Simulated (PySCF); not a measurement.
# How long does PBE0 take for C10H14O?

C10H14O (SMILES CCCCOc1ccccc1) has 25 atoms, and is taken here as neutral and with spin multiplicity 1. An NMR calculation at the PBE0/pcSseg-1 level (257 basis functions) needed 2.1 min in PySCF, on 2 threads of an Intel Xeon at 2.5 GHz.

Neighbour distances: C–O 1.35 to 1.41 Å, C–C 1.39 to 1.52 Å, C–H 1.09 to 1.11 Å. NMR calculations, run with PySCF 2.14.0 (with in-house routines). Settings: pcSseg-1 (257 functions); density fitting. Each one ran with 2 threads of an Intel Xeon at 2.5 GHz.

| Method | Mean C shielding (ppm) | Mean H shielding (ppm) | HOMO–LUMO gap (eV) | Wall time | Notes |
| --- | --- | --- | --- | --- | --- |
| KT2 | 95.6 | 27.57 | 4.35 | 2.6 min |  |
| PBE0 | 91.0 | 27.57 | 6.23 | 2.1 min | also field gradients |

No cost ratio is given, since the runs differ in settings.

Times are wall-clock times, each measured once on a shared host, where other jobs can slow it. The results hold for the settings shown, and need not be converged.
